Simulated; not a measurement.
Timings for YIn31O47: PBE, HSE06 and more

The system is a supercell of composition YIn31O47. A run at the HSE06 level (79 atoms, 1×1×1 k mesh) took 76 s, on 8 threads of an Intel Xeon 6975P-C (Granite Rapids). Every run below took under five minutes.

Cell: 79 atoms, edges of 10.289 Å, angles of 90°, 13.79 Å³ per atom. Single points with forces, computed with an electronic-structure code. Settings: no spin polarisation. Each run used 8 threads of an Intel Xeon 6975P-C (Granite Rapids).

Method  Basis                         k mesh         Gap (eV)  Largest force (eV/Å)  Wall time
PBE     PAW (an earlier set), 420 eV  1×1×1 shifted  1.26      0.125                 6.8 s
r²SCAN  PAW (an earlier set), 500 eV  1×1×1          2.48      0.229                 7.2 s
HSE06   PAW (an earlier set), 420 eV  1×1×1          2.67      0.313                 76 s

No ratio to PBE is drawn for r²SCAN or HSE06, since the runs differ in settings. At one k point in this cell, the results of HSE06 may be off.

The HSE06 run was launched with:
    dft run input.yaml --threads 8 --pin off --max-ram 19783MiB --backend cpu --events-out ev --progress --plain --runs-dir out

Each time is the wall time of a single run on a host shared with other jobs, which makes it rough. The program was a development build of December 2026, and later builds may differ in speed. Gaps lie between the cell's highest filled and lowest empty level on the k mesh. Results belong to these settings; their convergence is not shown here.
